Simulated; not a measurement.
La15CoO24: results and run times by method

The system is a supercell of composition La15CoO24. A run at the r²SCAN level (40 atoms, 1×1×1 shifted k mesh) needed 19 s, on 8 threads of an Intel Xeon 6975P-C (Granite Rapids).

Cell: 40 atoms, edges of 7.881, 7.881 and 12.376 Å, angles of 90°, 90° and 120°, 16.64 Å³ per atom. Single points with forces, computed with an electronic-structure code. Settings: a 1×1×1 shifted k mesh; spin-polarised; total moment held. Hardware for each run: 8 threads of an Intel Xeon 6975P-C (Granite Rapids).

Method  Basis                         Gap (eV)  Largest force (eV/Å)  Net moment (μB)  Wall time
LDA     PAW (an earlier set), 420 eV  0.07      0.446                 4.00             9.8 s
PBE     PAW (an earlier set), 550 eV  0.43      0.019                 4.00             15 s
r²SCAN  PAW (an earlier set), 500 eV  1.17      –                     4.00             19 s

No ratio to PBE is drawn for r²SCAN, since the runs differ in settings.

The r²SCAN run was launched with:
    dft run input.yaml --threads 8 --pin off --max-ram 19783MiB --backend cpu --events-out ev --progress --plain --runs-dir out

Times are wall-clock times, each measured once on a shared host, where other jobs can slow it. The times of the program are those of a development build of December 2026. With spin, its times can include a search for a lower state. Gaps lie between the cell's highest filled and lowest empty level on the k mesh. The 1×1×1 mesh is coarse, and a denser one would cost more. Some runs may not have reached the lowest state. Results belong to these settings; their convergence is not shown here.
